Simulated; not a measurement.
# How long does r²SCAN take for LiCuS2?

The system is a crystal of composition LiCuS2. A run at the r²SCAN level (4 atoms, 6×6×4 k mesh) needed 14 s, on 2 threads of an Intel Xeon 6975P-C (Granite Rapids). Every run below took under five minutes.

Cell: 4 atoms, space group C2/m, edges of 4.228, 4.228 and 6.059 Å, angles of 115°, 115° and 47.7°, 17.77 Å³ per atom. Single points with forces, stress and populations, run with an electronic-structure code.

| Method | Basis | k mesh | Gap (eV) | Pressure (GPa) | Largest force (eV/Å) | Wall time | Hardware | Notes |
| --- | --- | --- | --- | --- | --- | --- | --- | --- |
| PBE | PAW, 420 eV | 14×14×8 | none | −0.6 | 0.119 | 29 s | 1 thread, AMD EPYC 7B13 (Zen 3) | no spin polarisation |
| PBEsol | PAW, 420 eV | 13×13×8 | none | −3.6 | 0.314 | 64 s | 1 thread, Arm Neoverse V2 | no spin polarisation; also bands on a path, DOS, Bader charges, fields on a grid and field gradients |
| r²SCAN | PAW, 500 eV | 6×6×4 | none | −2.1 | 0.304 | 14 s | 2 threads, Intel Xeon 6975P-C (Granite Rapids) | spin-polarised |

No ratio to PBE is drawn for r²SCAN, since the runs differ in hardware and settings.

The starting cell is the same as above. Relaxation of cell and atoms, run with an electronic-structure code. Settings: plane waves to 500 eV with PAW; a 12×12×8 k mesh; no spin polarisation. r²SCAN took 68 s on 2 threads of an Intel Xeon 6975P-C (Granite Rapids). Result: relaxed volume 17.28 Å³/atom, no gap.

The r²SCAN (single point) run was launched with `dft run input.yaml --threads 2 --pin off --max-ram 5120MiB --backend cpu --events-out ev --progress --plain --runs-dir out`.

Each time is the wall time of a single run on a shared host, where other jobs can slow it. The times of the program are those of a development build of December 2026. Some runs may not have reached the lowest state. Results belong to these settings; their convergence is not shown here.
